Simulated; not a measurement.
# How long does CCSD(T) take for C3H9ClFNO2W?

C3H9ClFNO2W (SMILES C[N]=[W]([F])([Cl])([O]C)[O]C) has 18 atoms, and is taken here as neutral and with spin multiplicity 1. A run at the CCSD(T)/def2-TZVPP level (441 basis functions) finished in 35 s, on one NVIDIA H100 GPU and 4 threads of an AMD EPYC 7R13 (Zen 3). Every run below took under a minute.

Neighbour distances include: W–Cl 2.32 Å, W–F 1.93 Å, W–O 1.87 Å, W–N 1.72 Å. Single points, run with an electronic-structure code. Settings: core potential. Each run used one NVIDIA H100 GPU and 4 threads of an AMD EPYC 7R13 (Zen 3).

| Method | Basis | Energy (hartree) | Correlation energy (hartree) | HOMO–LUMO gap (eV) | Dipole (D) | Wall time | Notes |
| --- | --- | --- | --- | --- | --- | --- | --- |
| LDA | def2-TZVPP (441 functions) | −947.63664 | – | 3.21 | – | 2.4 s |  |
| BLYP-D4 | def2-TZVPP (441 functions) | −952.39883 | – | 3.27 | – | 9.5 s |  |
| B97M-V | def2-TZVPP (441 functions) | −952.27363 | – | 3.71 | – | 7.0 s |  |
| r²SCAN-D4 | def2-TZVPP (441 functions) | −952.28268 | – | 3.61 | 2.89 | 8.5 s | also forces |
| CAM-B3LYP-D4 | def2-TZVPP (441 functions) | −952.28723 | – | 7.84 | – | 2.3 s |  |
| HSE06-D4 | def2-TZVPP (441 functions) | −951.82659 | – | 4.62 | – | 2.4 s |  |
| PBE0-D4 | def2-TZVPP (441 functions) | −951.85614 | – | 5.39 | – | 2.1 s |  |
| B2PLYP | def2-TZVPP (441 functions) | −951.93133 | – | – | – | 4.3 s | 12 frozen orbitals |
| MP2 | def2-QZVPP (820 functions) | −951.08448 | −2.35692 | – | – | 5.5 s | 12 frozen orbitals |
| RPA@PBE | def2-TZVPP (441 functions) | −951.84687 | −3.29623 | – | – | 4.2 s | 12 frozen orbitals |
| CCSD(T) | def2-TZVPP (441 functions) | −950.95961 | −2.26558 | – | – | 35 s | 12 frozen orbitals |

No ratio to LDA/def2-TZVPP is drawn for the higher levels, because of different settings or a GPU on a shared host. A busy host probably lengthened the run of r²SCAN-D4/def2-TZVPP.

The CCSD(T)/def2-TZVPP run was launched with `dft run in.yaml --threads 4 --pin off --events-out ev --progress --plain --max-ram 41984MiB --backend cuda --devices 0, --max-vram 37GiB`.

Times are wall-clock times, each measured once on a host shared with other jobs, which makes it rough. Other jobs may have used the GPU too. The program was a development build of December 2026, and later builds may differ in speed. Unless noted, its times include a search for a lower state from other starts. Results belong to these settings; their convergence is not shown here.
